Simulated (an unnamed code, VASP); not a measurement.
# Rb3NbO4 at 2 levels of theory: results, times and hardware

The system is a crystal of composition Rb3NbO4. A relaxation of cell and atoms at the r²SCAN+rVV10 level (8 atoms, 6×6×2 k mesh) took 57 s in the unnamed code, on 4 threads of an Arm Neoverse V1.

Starting cell: 8 atoms, space group P4/mmm, edges of 3.442, 3.442 and 11.938 Å, angles of 90°, 17.68 Å³ per atom. Relaxation of cell and atoms, run with the unnamed code. Settings: plane waves to 500 eV with PAW; a 6×6×2 k mesh; no spin polarisation. r²SCAN+rVV10 took 57 s on 4 threads of an Arm Neoverse V1. Result: relaxed volume 17.68 Å³/atom, no gap.

The cell is the same as at the start above. Single point with forces and stress, run with VASP 6.6.1. Settings: plane waves to 600 eV with PAW (Nb_sv, O, Rb_sv); a 6×6×2 k mesh; no spin polarisation; PBEsol. Result: no gap, pressure 0.2 GPa, largest force 0.014 eV/Å.

The r²SCAN+rVV10 run was launched with `dft run input.yaml --threads 4 --pin off --max-ram 4608MiB --backend cpu --events-out ev --progress --plain --runs-dir out`.

Times are wall-clock times, each measured once on a host shared with other jobs, which makes it rough. The unnamed code was a development build of December 2026, and later builds may differ in speed. The results hold for the settings shown, and need not be converged.
